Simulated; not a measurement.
# How long does r²SCAN take for AlH3O3?

The system is a periodic cell of composition AlH3O3. A run at the r²SCAN level (14 atoms, 5×5×5 k mesh) needed 86 s, on 1 thread of an Arm Neoverse V1. Every run below took under five minutes.

Cell: 14 atoms, space group P1, edges of 4.836, 5.101 and 5.133 Å, angles of 119°, 98.4° and 92.5°, 7.76 Å³ per atom. Single points with forces, stress, populations and field gradients, run with an electronic-structure code. Settings: a 5×5×5 k mesh; no spin polarisation. Hardware for each run: 1 thread of an Arm Neoverse V1.
- PBE (plane waves to 420 eV with PAW; also fields on a grid): 35 s; gap 4.90 eV, pressure −0.1 GPa, largest force 0.331 eV/Å
- r²SCAN (plane waves to 500 eV with PAW): 86 s; gap 5.59 eV, pressure −5.3 GPa, largest force 0.726 eV/Å

No ratio is drawn from the two times, since the runs differ in settings.

The r²SCAN run was launched with `dft run input.yaml --threads 1 --pin off --max-ram 2560MiB --backend cpu --events-out ev --progress --plain --runs-dir out`.

Times are wall-clock times, each measured once on a host shared with other jobs, which makes it rough. The program was a development build of December 2026, and later builds may differ in speed. Gaps are read on the k mesh, which can miss the band edges. Results belong to these settings; their convergence is not shown here.
